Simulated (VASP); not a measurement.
# How long does PBE0 take for SnBi2Te2S2?

The system is a crystal of composition SnBi2Te2S2. A run at the PBE0 level (7 atoms, 3×3×3 k mesh) took 28 min in VASP, with 4 MPI ranks on an Intel Xeon Platinum 8488C (Sapphire Rapids).

Cell: 7 atoms, space group R-3m, edges of 4.254, 4.254 and 13.642 Å, angles of 99°, 99° and 60°, 30.04 Å³ per atom. Single points with forces and stress, computed with VASP 6.6.1. Settings: no spin polarisation.

| Method | Basis | k mesh | Gap (eV) | Pressure (GPa) | Largest force (eV/Å) | Wall time | Hardware |
| --- | --- | --- | --- | --- | --- | --- | --- |
| PBE | PAW (Bi_d, S, Sn_d, Te), 520 eV | 8×8×8 | 0.18 | 0.6 | 0.311 | 12 min | 1 MPI rank, Intel Xeon Platinum 8259CL (Cascade Lake) |
| PBE0 | PAW (Bi_d, S, Sn_d, Te), 400 eV | 3×3×3 | 1.23 | −0.9 | 0.431 | 28 min | 4 MPI ranks, Intel Xeon Platinum 8488C (Sapphire Rapids) |

No ratio is drawn from the two times, since the runs differ in hardware and settings. The time of PBE0 includes a first step with PBE, which took 16 s.

Each step of the PBE0 run was launched with `mpirun -np 4 vasp_std > vasp.out`.

Times are wall-clock times, each measured once on a shared host, where other jobs can slow it. Gaps are read on the k mesh, which can miss the band edges. The results hold for the settings shown, and need not be converged.
